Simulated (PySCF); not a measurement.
Si2NH7F2 at 9 levels of theory: results, times and hardware

Si2NH7F2 has 12 atoms, and is taken here as neutral and with spin multiplicity 1. A run at the CCSD(T)/def2-TZVP level (209 basis functions) took 13 min in PySCF, on 2 threads of an Intel Xeon Platinum 8488C (Sapphire Rapids).

Neighbour distances: Si–F 1.59 to 2.07 Å, Si–N 1.77 to 1.85 Å, Si–H 1.47 to 1.50 Å, N–H 1.02 to 1.21 Å. The geometry comes from a search for a transition state. Single points, run with PySCF 2.14.0. Settings: density fitting. Each run used 2 threads of an Intel Xeon Platinum 8488C (Sapphire Rapids).

Method     Basis                       Energy (hartree)  Correlation energy (hartree)  HOMO–LUMO gap (eV)  Dipole (D)  Wall time  Notes
PBE-D4     def2-TZVPP (275 functions)  −837.29832        –                             5.69                4.11        28 s
SVWN5      def2-TZVPP (275 functions)  −833.79557        –                             5.51                4.20        19 s
r²SCAN-D4  def2-TZVPP (275 functions)  −837.69566        –                             6.45                4.21        79 s
B3LYP-D4   def2-TZVPP (275 functions)  −837.92295        –                             7.55                4.33        23 s
PBE0-D4    def2-TZVPP (275 functions)  −837.36013        –                             7.96                4.33        25 s
ωB97M-V    def2-TZVPP (275 functions)  −837.73287        –                             11.87               4.32        98 s
B2PLYP     def2-TZVPP (275 functions)  −837.46612        –                             –                   –           23 s       13 frozen orbitals
MP2        def2-TZVPP (275 functions)  −836.48921        −1.00609                      –                   –           5.7 s      13 frozen orbitals
CCSD(T)    def2-TZVP (209 functions)   −836.53713        −1.05743                      –                   –           13 min     13 frozen orbitals

On like hardware and at like settings, ωB97M-V/def2-TZVPP took about 3.5 times as long as PBE-D4/def2-TZVPP, B2PLYP/def2-TZVPP about 0.81 times and MP2/def2-TZVPP about 0.20 times. A ratio under one can come from fewer iterations or a quieter host. No ratio to PBE-D4/def2-TZVPP is drawn for CCSD(T)/def2-TZVP, since the runs differ in settings.

The CCSD(T)/def2-TZVP run was launched with:
    python input.py

Times are wall-clock times, each measured once on a shared host, where other jobs can slow it. Results belong to these settings; their convergence is not shown here.
